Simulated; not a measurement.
# The cost of calculations on ZrTa7O19

The system is a supercell of composition ZrTa7O19 with a charge of +1 per cell. A run at the HSE06 level (27 atoms, 1×1×1 shifted k mesh) needed 35 s, on 8 threads of an Arm Neoverse V2, building on an earlier run. Every run below took under a minute.

Cell: 27 atoms, edges of 12.505, 6.727 and 13.272 Å, angles of 68.6°, 30.1° and 81.3°, 18.07 Å³ per atom. Single points with forces, run with an electronic-structure code. Settings: a 1×1×1 shifted k mesh; no spin polarisation. Each run used 8 threads of an Arm Neoverse V2.
- PBEsol (plane waves to 550 eV with PAW (an earlier set)): 4.6 s; gap 3.10 eV, largest force 0.026 eV/Å
- r²SCAN (plane waves to 500 eV with PAW (an earlier set)): 6.2 s; gap 3.52 eV, largest force 0.206 eV/Å
- HSE06 (plane waves to 420 eV with PAW (an earlier set); started from an earlier run; also populations and analysis of states): 35 s; gap 4.59 eV, largest force 0.282 eV/Å

No ratio to PBEsol is drawn for r²SCAN or HSE06, since the runs differ in settings.

The HSE06 run was launched with `dft run input.yaml --threads 8 --pin off --max-ram 19783MiB --backend cpu --events-out ev --progress --plain --runs-dir out`.

Times are wall-clock times, each measured once on a shared host, where other jobs can slow it. The times of the program are those of a development build of December 2026. Gaps lie between the cell's highest filled and lowest empty level on the k mesh. The 1×1×1 mesh is coarse, and a denser one would cost more. Results belong to these settings; their convergence is not shown here.
